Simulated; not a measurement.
# NbNH2OCl2 at 2 levels of theory: results, times and hardware

NbNH2OCl2 has 7 atoms, and is taken here with a charge of +1 and with spin multiplicity 2. A run at the BHLYP/def2-TZVPP level (230 basis functions) took 9.0 s, on 4 threads of an Arm Neoverse V2. Every run below took under a minute.

Neighbour distances include: Nb–Cl 2.30 Å, Nb–O 1.88 Å, Nb–N 1.73 Å, O–H 0.96 Å. Single points, computed with an electronic-structure code. Settings: unrestricted; core potential. Hardware for each run: 4 threads of an Arm Neoverse V2.
- BHLYP (def2-TZVPP, 230 functions; no search from other starts; scalar-relativistic): 9.0 s; energy −1110.89183 hartree
- r²SCANh-D3(BJ) (def2-SVP, 105 functions; also forces): 17 s; energy −1107.89825 hartree

No ratio is drawn from the two times, since the runs differ in settings.

The BHLYP/def2-TZVPP run was launched with `dft run in.yaml --threads 4 --pin off --events-out ev --progress --plain --max-ram 10444MiB`.

Times are wall-clock times, each measured once on a host shared with other jobs, which makes it rough. The times of the program are those of a development build of December 2026. Unless noted, its times include a search for a lower state from other starts. The results hold for the settings shown, and need not be converged.
